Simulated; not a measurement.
The cost of calculations on C6H15N

C6H15N (SMILES CCCCCCN) has 22 atoms, and is taken here as neutral and with spin multiplicity 1. A run at the CCSD(T)/def2-TZVPP level (427 basis functions) needed 25 s, on one NVIDIA H100 GPU and 2 threads of an AMD EPYC 7R13 (Zen 3). Every run below took under a minute.

Neighbour distances: C–N 1.45 Å, C–C 1.52 to 1.53 Å, N–H 1.01 Å, C–H 1.09 to 1.10 Å. Single points, computed with an electronic-structure code. Each one ran with one NVIDIA H100 GPU and 2 threads of an AMD EPYC 7R13 (Zen 3).

Method        Basis                       Energy (hartree)  Correlation energy (hartree)  HOMO–LUMO gap (eV)  Dipole (D)  Wall time  Notes
LDA           def2-TZVPP (427 functions)  −289.81703        –                             5.54                –           1.9 s
revPBE-D4     def2-TZVPP (427 functions)  −292.49004        –                             5.63                –           2.0 s
B97M-V        def2-TZVPP (427 functions)  −292.53346        –                             6.24                –           4.4 s
r²SCAN-D4     def2-TZVPP (427 functions)  −292.35382        –                             6.59                1.26        3.6 s      also forces
CAM-B3LYP-D4  def2-TZVPP (427 functions)  −292.38173        –                             10.09               –           5.5 s
HSE06-D4      def2-TZVPP (427 functions)  −292.16949        –                             7.10                –           4.0 s
PBE0-D4       def2-TZVPP (427 functions)  −292.18896        –                             7.88                –           3.2 s
PBE-QIDH      def2-TZVPP (427 functions)  −292.14057        –                             –                   –           4.8 s      7 frozen orbitals
MP2           def2-QZVPP (849 functions)  −291.86996        −1.35566                      –                   –           11 s       7 frozen orbitals
RPA@PBE       def2-TZVPP (427 functions)  −292.56884        −2.13382                      –                   –           4.5 s      7 frozen orbitals
CCSD(T)       def2-TZVPP (427 functions)  −291.90278        −1.40250                      –                   –           25 s       7 frozen orbitals

No ratio to LDA/def2-TZVPP is drawn for the higher levels, because of different settings or a GPU on a shared host.

The CCSD(T)/def2-TZVPP run was launched with:
    dft run in.yaml --threads 2 --pin off --events-out ev --progress --plain --max-ram 22528MiB --backend cuda --devices 0, --max-vram 18GiB

Each time is the wall time of a single run on a host shared with other jobs, which makes it rough. Other jobs may have used the GPU too. The times of the program are those of a development build of December 2026. Unless noted, its times include a search for a lower state from other starts. Results belong to these settings; their convergence is not shown here.
